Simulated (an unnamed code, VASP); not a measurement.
# BeC63 at 3 levels of theory: results, times and hardware

The system is a supercell of composition BeC63. A run at the PBE0 level (64 atoms, 1×1×1 shifted k mesh) needed 8.1 min in VASP, with 1 MPI rank on an AMD EPYC (Zen 5).

Cell: 64 atoms, edges of 7.108 Å, angles of 90°, 5.61 Å³ per atom. Single points with forces and stress, run with VASP 6.6.1. Settings: a 1×1×1 shifted k mesh; no spin polarisation; symmetry off.
- PBEsol (plane waves to 520 eV with PAW (Be, C)): 1.7 min with 1 MPI rank on an Intel Xeon; pressure 6.1 GPa, largest force 0.064 eV/Å
- r²SCAN (plane waves to 580 eV with PAW (Be, C); also fields on a grid): 7.1 min with 1 MPI rank on an AMD EPYC (Zen 5); pressure 8.1 GPa, largest force 0.320 eV/Å
- PBE0 (plane waves to 520 eV with PAW (Be, C); PRECFOCK = Fast): 8.1 min with 1 MPI rank on an AMD EPYC (Zen 5); gap 2.12 eV, pressure 2.2 GPa, largest force 0.551 eV/Å

No ratio to PBEsol is drawn for r²SCAN or PBE0, since the runs differ in hardware or settings. The times of r²SCAN and PBE0 include a first step with PBE, which took 2.2 min and 1.7 min.

The cell is the same as above. Single points with forces and populations, computed with the unnamed code. Settings: no spin polarisation. Each run used one NVIDIA H100 GPU and 2 threads of an AMD EPYC 7R13 (Zen 3).
- PBEsol (plane waves to 420 eV with PAW; 2×2×2 shifted mesh; also stress): gap 0.04 eV, largest force 1.044 eV/Å
- r²SCAN (plane waves to 500 eV with PAW; 1×1×1 shifted mesh; symmetry off; also analysis of states): gap 0.58 eV, largest force 0.248 eV/Å

Each step of the PBE0 run was launched with `mpirun -np 1 vasp_std > vasp.out`.

Times are wall-clock times, each measured once on a shared host, where other jobs can slow it. Gaps lie between the cell's highest filled and lowest empty level on the k mesh. The 1×1×1 mesh is coarse, and a denser one would cost more. Results belong to these settings; their convergence is not shown here.
